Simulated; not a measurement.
# The cost of calculations on C2H3LiOZn

C2H3LiOZn has 8 atoms, and is taken here as neutral and with spin multiplicity 1. A run at the r²SCAN-D4/def2-SVP level (97 basis functions) finished in 1.4 s, on 1 thread of an AMD EPYC 9R45 (Zen 5).

Neighbour distances include: Zn–O 1.85 Å, Zn–C 2.22 to 2.26 Å, C–O 1.42 Å, C–C 1.34 Å. Single points, computed with an electronic-structure code. Each one ran with 1 thread of an AMD EPYC 9R45 (Zen 5).

| Method | Basis | Energy (hartree) | Wall time | Notes |
| --- | --- | --- | --- | --- |
| r²SCAN-D4 | def2-SVP (97 functions) | −1939.63423 | 1.4 s | no search from other starts |
| HF | STO-3G (41 functions) | −1914.89918 | 0.46 s |  |

No ratio is drawn from the two times, since the runs differ in settings.

The r²SCAN-D4/def2-SVP run was launched with `dft run input.yaml --threads 1 --pin off --max-ram 2610MiB --events-out events.jsonl --progress --plain --runs-dir runs`.

Times are wall-clock times, each measured once on a host shared with other jobs, which makes it rough. The times of the program are those of a development build of December 2026. Unless noted, its times include a search for a lower state from other starts. Results belong to these settings; their convergence is not shown here.
